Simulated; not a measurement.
# Cd2SnO4 at 5 levels of theory: results, times and hardware

The system is a crystal of composition Cd2SnO4. A run at the HSE06 level (14 atoms, 4×4×4 k mesh) needed 1.8 min, on one NVIDIA H100 GPU and 2 threads of an AMD EPYC 7R13 (Zen 3).

Cell: 14 atoms, space group Fd-3m, edges of 6.500 Å, angles of 60°, 13.87 Å³ per atom. Single points with forces, stress and bands on a path, computed with an electronic-structure code. Settings: no spin polarisation. Hardware for each run: one NVIDIA H100 GPU and 2 threads of an AMD EPYC 7R13 (Zen 3).

| Method | Basis | k mesh | Gap (eV) | Pressure (GPa) | Largest force (eV/Å) | Wall time | Notes |
| --- | --- | --- | --- | --- | --- | --- | --- |
| PBE | PAW, 420 eV | 6×6×6 | 0.29 | 5.4 | 0.211 | 8.8 s | also fields on a grid |
| r²SCAN | PAW, 500 eV | 6×6×6 | 0.81 | 0.0 | 0.001 | 8.2 s |  |
| HSE06 | PAW, 420 eV | 4×4×4 | 1.80 | −0.4 | 0.183 | 1.8 min |  |
| PBE0 | PAW, 420 eV | 4×4×4 | 2.48 | −0.5 | 0.186 | 1.7 min |  |

No ratio to PBE is drawn for r²SCAN, HSE06 or PBE0, since the runs differ in settings.

Starting cell: 14 atoms, space group Fd-3m, edges of 6.582 Å, angles of 60°, 14.40 Å³ per atom. Relaxations of cell and atoms, computed with an electronic-structure code. Settings: a 4×4×4 k mesh; no spin polarisation. Each run used one NVIDIA H100 GPU and 2 threads of an AMD EPYC 7R13 (Zen 3).

| Method | Basis | Relaxed volume (Å³/atom) | Gap (eV) | Wall time |
| --- | --- | --- | --- | --- |
| PBEsol | PAW, 420 eV | 13.80 | 0.15 | 8.1 s |
| r²SCAN | PAW, 500 eV | 13.87 | 0.81 | 14 s |

No ratio is drawn from the two times, since the runs differ in settings.

Each time is the wall time of a single run on a host shared with other jobs, which makes it rough. Other jobs may have used the GPU too. The program was a development build of December 2026, and later builds may differ in speed. Gaps are read on the k mesh, which can miss the band edges. The results hold for the settings shown, and need not be converged.
